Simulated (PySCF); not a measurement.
# What revPBE and PBE0 cost for YbN2

YbN2 has 3 atoms, and is taken here with a charge of +3 and with spin multiplicity 1. A run at the PBE0 level (61 basis functions) took 1.2 s in PySCF, on 2 threads of an Intel Xeon 6975P-C (Granite Rapids), building on an earlier run.

Neighbour distances: Yb–N 2.32 Å, N–N 1.13 Å. Single points with forces, run with PySCF 2.14.0. Settings: Yb lcecp-1-SVP with ECP59, N def2-SVP (61 functions); density fitting; 13 f electrons in the core, outside the multiplicity; started from an earlier run. Hardware for each run: 2 threads of an Intel Xeon 6975P-C (Granite Rapids).
- revPBE: 1.2 s; energy −147.40133 hartree, HOMO–LUMO gap 4.05 eV
- r²SCAN: 1.6 s; energy −147.34879 hartree, HOMO–LUMO gap 5.15 eV
- HF: 0.50 s; energy −146.48829 hartree, HOMO–LUMO gap 14.66 eV
- PBE0: 1.2 s; energy −147.25701 hartree, HOMO–LUMO gap 7.00 eV

No ratio to revPBE is drawn for r²SCAN or PBE0, because of a start from an earlier run.

The PBE0 run was launched with `OMP_NUM_THREADS=2 python run.py`.

Times are wall-clock times, each measured once on a shared host, where other jobs can slow it. Results belong to these settings; their convergence is not shown here.
